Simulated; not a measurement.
# C5H8B2O: results and run times by method

C5H8B2O (SMILES BC1=CB(OC)C=C1) has 16 atoms, and is taken here as neutral and with spin multiplicity 1. A run at the CCSD(T)/def2-SVP level (152 basis functions) needed 1.8 min, on 2 threads of an Intel Xeon at 2.5 GHz (Skylake/Cascade Lake).

Neighbour distances include: C–O 1.40 Å, B–O 1.34 Å, C–C 1.35 to 1.51 Å, B–C 1.54 to 1.61 Å. Single points, run with an electronic-structure code. Each one ran with 2 threads of an Intel Xeon at 2.5 GHz (Skylake/Cascade Lake).

| Method | Basis | Energy (hartree) | Correlation energy (hartree) | Wall time | Notes |
| --- | --- | --- | --- | --- | --- |
| MP2 | def2-TZVPP (360 functions) | −319.55308 | −1.21589 | 38 s | 8 frozen orbitals |
| CCSD(T) | def2-SVP (152 functions) | −319.08443 | −1.10205 | 1.8 min | 8 frozen orbitals |

No ratio is drawn from the two times, since the runs differ in settings.

Another geometry was used too. Neighbour distances include: C–O 1.40 Å, B–O 1.32 Å, C–C 1.34 to 1.49 Å, B–C 1.54 to 1.60 Å. Single point, run with an electronic-structure code. Settings: def2-SVP (152 functions); no search from other starts. r²SCAN-D4 took 6.6 s on 2 threads of an Intel Xeon at 2.5 GHz (Skylake/Cascade Lake). Result: energy −319.81064 hartree, HOMO–LUMO gap 2.14 eV.

The CCSD(T)/def2-SVP run was launched with `dft run input.yaml --threads 2 --pin off --max-ram 5220MiB --events-out events.jsonl --progress --plain --runs-dir runs`.

Times are wall-clock times, each measured once on a host shared with other jobs, which makes it rough. The program was a development build of December 2026, and later builds may differ in speed. Unless noted, its times include a search for a lower state from other starts. The results hold for the settings shown, and need not be converged.
